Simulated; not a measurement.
How long does r²SCAN take for SrCd?

The system is a crystal of composition SrCd. A relaxation of cell and atoms at the r²SCAN level (2 atoms, 6×6×6 k mesh) finished in 38 s, on 1 thread of an Intel Xeon Platinum 8488C (Sapphire Rapids). Every run below took under a minute.

Starting cell: 2 atoms, space group F-43m, edges of 4.578 Å, angles of 60°, 33.93 Å³ per atom. Relaxations of cell and atoms, computed with an electronic-structure code. Settings: a 6×6×6 k mesh; no spin polarisation.

Method  Basis        Relaxed volume (Å³/atom)  Gap (eV)  Wall time  Hardware
PBE     PAW, 420 eV  51.79                     none      40 s       1 thread, Intel Xeon Platinum 8259CL (Cascade Lake)
r²SCAN  PAW, 500 eV  51.66                     none      38 s       1 thread, Intel Xeon Platinum 8488C (Sapphire Rapids)

No ratio is drawn from the two times, since the runs differ in hardware and settings.

The r²SCAN run was launched with:
    dft run input.yaml --threads 1 --pin off --max-ram 3072MiB --backend cpu --events-out ev --progress --plain --runs-dir out

Times are wall-clock times, each measured once on a shared host, where other jobs can slow it. The program was a development build of December 2026, and later builds may differ in speed. The results hold for the settings shown, and need not be converged.
